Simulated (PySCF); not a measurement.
TmP10 at 4 levels of theory: results, times and hardware

TmP10 has 11 atoms, and is taken here with a charge of +1 and with spin multiplicity 1. A run at the TPSSh level (213 basis functions) needed 25 s in PySCF, on 4 threads of an Intel Xeon 6975P-C (Granite Rapids), building on an earlier run. Every run below took under a minute.

Neighbour distances: Tm–P 3.03 Å, P–P 2.15 Å. Single points with forces, run with PySCF 2.14.0. Settings: Tm lcecp-1-SVP with ECP58, P def2-SVP (213 functions); density fitting; 12 f electrons in the core, outside the multiplicity; started from an earlier run. Hardware for each run: 4 threads of an Intel Xeon 6975P-C (Granite Rapids).

Method  Energy (hartree)  HOMO–LUMO gap (eV)  Wall time
TPSS    −3451.49138       1.47                19 s
r²SCAN  −3451.04493       1.56                20 s
TPSSh   −3451.41332       2.12                25 s
ωB97X   −3451.14820       6.93                27 s

No ratio to TPSS is drawn for TPSSh or ωB97X, because of a start from an earlier run.

The TPSSh run was launched with:
    OMP_NUM_THREADS=4 python run.py

Each time is the wall time of a single run on a shared host, where other jobs can slow it. The results hold for the settings shown, and need not be converged.
